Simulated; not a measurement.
Timings for BSiH3SO: LDA, CCSD(T) and more

BSiH3SO (SMILES S[SiH]1BO1) has 7 atoms, and is taken here as neutral and with spin multiplicity 1. A run at the CCSD(T)/def2-TZVPP level (188 basis functions) finished in 41 s, on 2 threads of an Intel Xeon Platinum 8488C (Sapphire Rapids). Every run below took under a minute.

Neighbour distances include: Si–S 2.11 Å, Si–O 1.75 Å, B–Si 1.89 Å, B–O 1.34 Å. Single points, run with an electronic-structure code. Hardware for each run: 2 threads of an Intel Xeon Platinum 8488C (Sapphire Rapids).

Method      Basis                       Energy (hartree)  Correlation energy (hartree)  HOMO–LUMO gap (eV)  Dipole (D)  Wall time  Notes
LDA         def2-TZVPP (188 functions)  −786.31726        –                             3.63                –           1.9 s
BLYP-D4     def2-TZVPP (188 functions)  −789.65871        –                             3.78                –           2.5 s
B97M-V      def2-TZVPP (188 functions)  −789.48821        –                             4.25                –           8.0 s
r²SCAN-D4   def2-TZVPP (188 functions)  −789.56915        –                             4.23                1.14        4.6 s      also forces
HSE06-D4    def2-TZVPP (188 functions)  −789.28131        –                             5.11                –           3.0 s
PBE0-D4     def2-TZVPP (188 functions)  −789.30058        –                             5.89                –           2.5 s
r²SCANh-D4  def2-TZVPP (188 functions)  −789.55942        –                             5.01                –           4.7 s
B2PLYP      def2-TZVPP (188 functions)  −789.35282        –                             –                   –           6.0 s      12 frozen orbitals
MP2         def2-QZVPP (344 functions)  −788.56497        −0.67248                      –                   –           18 s       12 frozen orbitals
RPA@PBE     def2-TZVPP (188 functions)  −788.85650        −1.04168                      –                   –           4.8 s      12 frozen orbitals
CCSD(T)     def2-TZVPP (188 functions)  −788.55559        −0.68815                      –                   –           41 s       12 frozen orbitals

At the same numerical settings on the same kind of machine, B2PLYP/def2-TZVPP took about 3.2 times as long as LDA/def2-TZVPP, RPA@PBE/def2-TZVPP about 2.6 times and CCSD(T)/def2-TZVPP about 22 times. No ratio to LDA/def2-TZVPP is drawn for r²SCAN-D4/def2-TZVPP or MP2/def2-QZVPP, since the runs differ in settings.

The CCSD(T)/def2-TZVPP run was launched with:
    dft run in.yaml --threads 2 --pin off --events-out ev --progress --plain --max-ram 4352MiB

Times are wall-clock times, each measured once on a host shared with other jobs, which makes it rough. The program was a development build of December 2026, and later builds may differ in speed. Unless noted, its times include a search for a lower state from other starts. The results hold for the settings shown, and need not be converged.
